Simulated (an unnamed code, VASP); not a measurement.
# Sn8Ge4 at 2 levels of theory: results, times and hardware

The system is an interface cell of composition Sn8Ge4. A run at the HSE06 level (12 atoms, 4×3×1 k mesh) needed 30 s in the unnamed code, on one NVIDIA H100 GPU and 2 threads of an AMD EPYC 7R13 (Zen 3).

Cell: 12 atoms, edges of 4.013, 5.676 and 14.953 Å, angles of 90°. Single point with forces, populations and analysis of states, run with the unnamed code. Settings: plane waves to 420 eV with PAW; a 4×3×1 k mesh; no spin polarisation. HSE06 took 30 s on one NVIDIA H100 GPU and 2 threads of an AMD EPYC 7R13 (Zen 3). Result: no gap, largest force 0.422 eV/Å.

The cell is the same as above. Single point with forces, stress and fields on a grid, computed with VASP 6.6.1. Settings: plane waves to 410 eV with PAW (Ge_d, Sn_d); a 6×4×2 k mesh; no spin polarisation; PBEsol. Result: no gap, largest force 0.009 eV/Å.

The HSE06 run was launched with `dft run in.yaml --threads 2 --pin off --max-ram 20900MiB --runs-dir r --events-out ev --progress --plain --backend cuda --devices 0, --max-vram 18GiB`.

Times are wall-clock times, each measured once on a host shared with other jobs, which makes it rough. Other jobs may have used the GPU too. The times of the unnamed code are those of a development build of December 2026. The results hold for the settings shown, and need not be converged.
